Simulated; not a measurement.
# Timings for C6H13O: PBE, B2PLYP and more

C6H13O has 20 atoms, and is taken here with a charge of −1 and with spin multiplicity 1. A run at the B2PLYP/def2-TZVPPD level needed 55 s, on 8 threads of an AMD EPYC (Zen 3).

Neighbour distances: C–O 1.32 Å, C–C 1.52 to 1.55 Å, C–H 1.09 to 1.14 Å. Single points, run with an electronic-structure code. Settings: def2-TZVPPD. Each run used 8 threads of an AMD EPYC (Zen 3).

| Method | Energy (hartree) | Wall time | Notes |
| --- | --- | --- | --- |
| LDA | −309.02145 | 11 s |  |
| PBE-D4 | −311.40252 | 11 s |  |
| r²SCAN-D4 | −311.61693 | 17 s |  |
| B3LYP-D4 | −311.84101 | 15 s |  |
| PBE0-D4 | −311.43800 | 14 s |  |
| ωB97M-V | −311.63830 | 37 s |  |
| B2PLYP | −311.52223 | 55 s | 7 frozen orbitals |

With matching settings and hardware, r²SCAN-D4 took about 1.6 times as long as PBE-D4, ωB97M-V about 3.3 times and B2PLYP about 5.0 times.

The B2PLYP run was launched with `dft run input.yaml --threads 8 --pin off --max-ram 22528MiB --backend cpu --events-out ev --progress --plain --runs-dir out`.

Times are wall-clock times, each measured once on a host shared with other jobs, which makes it rough. The program was a development build of December 2026, and later builds may differ in speed. Unless noted, its times include a search for a lower state from other starts. The results hold for the settings shown, and need not be converged.
